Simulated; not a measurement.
# LiBiS2 at 3 levels of theory: results, times and hardware

The system is a crystal of composition LiBiS2. A run at the HSE06 level (4 atoms, 4×4×4 k mesh) took 77 s, on 4 threads of an Arm Neoverse N1. Every run below took under five minutes.

Cell: 4 atoms, space group P4/mmm, edges of 4.125, 4.125 and 5.388 Å, angles of 90°, 22.92 Å³ per atom. Single points with forces, stress, bands on a path and fields on a grid, run with an electronic-structure code. Settings: no spin polarisation. Hardware for each run: 4 threads of an Arm Neoverse N1.

| Method | Basis | k mesh | Gap (eV) | Pressure (GPa) | Wall time |
| --- | --- | --- | --- | --- | --- |
| PBE | PAW, 420 eV | 6×6×6 | none | −1.9 | 3.8 s |
| r²SCAN | PAW, 500 eV | 6×6×6 | none | −2.9 | 7.9 s |
| HSE06 | PAW, 420 eV | 4×4×4 | 0.32 | −3.6 | 77 s |

No ratio to PBE is drawn for r²SCAN or HSE06, since the runs differ in settings.

The HSE06 run was launched with `dft run input.yaml --threads 4 --pin off --max-ram 3686MiB --backend cpu --events-out ev --progress --plain --runs-dir out`.

Each time is the wall time of a single run on a shared host, where other jobs can slow it. The program was a development build of December 2026, and later builds may differ in speed. Gaps are read on the k mesh, which can miss the band edges. The results hold for the settings shown, and need not be converged.
